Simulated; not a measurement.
# The cost of calculations on C2H5Si2

C2H5Si2 (SMILES [SiH2]C#C[SiH3]) has 9 atoms, and is taken here as neutral and with spin multiplicity 2. A run at the CCSD(T)/def2-TZVPP level (216 basis functions) finished in 2.7 min, on 4 threads of an Arm Neoverse V1. Every run below took under five minutes.

Neighbour distances: Si–C 1.80 to 1.82 Å, C–C 1.22 Å, Si–H 1.48 Å. Single points, computed with an electronic-structure code. Settings: unrestricted. Each one ran with 4 threads of an Arm Neoverse V1.

| Method | Basis | Energy (hartree) | Correlation energy (hartree) | Dipole (D) | Wall time | Notes |
| --- | --- | --- | --- | --- | --- | --- |
| LDA | def2-TZVPP (216 functions) | −655.06403 | – | – | 1.3 s |  |
| BLYP-D4 | def2-TZVPP (216 functions) | −658.12571 | – | – | 2.4 s |  |
| B97M-V | def2-TZVPP (216 functions) | −658.00010 | – | – | 9.5 s |  |
| r²SCAN-D4 | def2-TZVPP (216 functions) | −658.04627 | – | 0.07 | 6.5 s | also forces |
| HSE06-D4 | def2-TZVPP (216 functions) | −657.78535 | – | – | 4.1 s |  |
| PBE0-D4 | def2-TZVPP (216 functions) | −657.80361 | – | – | 3.7 s |  |
| r²SCANh-D4 | def2-TZVPP (216 functions) | −658.03855 | – | – | 7.0 s |  |
| PBE-QIDH | def2-TZVPP (216 functions) | −657.61169 | – | – | 7.0 s | 12 frozen orbitals |
| MP2 | def2-QZVPP (404 functions) | −657.05163 | −0.54872 | – | 34 s | 12 frozen orbitals |
| RPA@PBE | def2-TZVPP (216 functions) | −657.37171 | −0.94641 | – | 6.5 s | 12 frozen orbitals |
| CCSD(T) | def2-TZVPP (216 functions) | −657.07492 | −0.59295 | – | 2.7 min | 12 frozen orbitals |

No ratio to LDA/def2-TZVPP is drawn for the higher levels, because of different settings or searches for a lower state.

The CCSD(T)/def2-TZVPP run was launched with `dft run in.yaml --threads 4 --pin off --events-out ev --progress --plain --max-ram 10444MiB`.

Each time is the wall time of a single run on a host shared with other jobs, which makes it rough. The program was a development build of December 2026, and later builds may differ in speed. Unless noted, its times include a search for a lower state from other starts. Results belong to these settings; their convergence is not shown here.
